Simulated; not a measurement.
# How long does HSE06 take for MgSi54?

The system is a supercell of composition MgSi54. A run at the HSE06 level (55 atoms, 1×1×1 shifted k mesh) took 13 s, on one NVIDIA H100 GPU and 4 threads of an AMD EPYC 7R13 (Zen 3), building on an earlier run.

Cell: 55 atoms, edges of 11.603 Å, angles of 60°, 20.08 Å³ per atom. Single points with forces, computed with an electronic-structure code. Settings: no spin polarisation. Each run used one NVIDIA H100 GPU and 4 threads of an AMD EPYC 7R13 (Zen 3).

| Method | Basis | k mesh | Gap (eV) | Largest force (eV/Å) | Wall time | Notes |
| --- | --- | --- | --- | --- | --- | --- |
| PBE | PAW (an earlier set), 420 eV | 2×2×2 shifted | 0.17 | 0.019 | 3.7 s | started from an earlier run; also populations and analysis of states |
| r²SCAN | PAW (an earlier set), 500 eV | 2×2×2 shifted | 0.16 | 0.075 | 3.8 s |  |
| HSE06 | PAW (an earlier set), 420 eV | 1×1×1 shifted | – | 0.509 | 13 s | started from an earlier run; also populations and analysis of states |

No ratio to PBE is drawn for r²SCAN or HSE06, since the runs differ in settings. At one k point in this cell, the results of HSE06 may be off.

Each time is the wall time of a single run on a host shared with other jobs, which makes it rough. Other jobs may have used the GPU too. The program was a development build of December 2026, and later builds may differ in speed. Gaps lie between the cell's highest filled and lowest empty level on the k mesh. The results hold for the settings shown, and need not be converged.
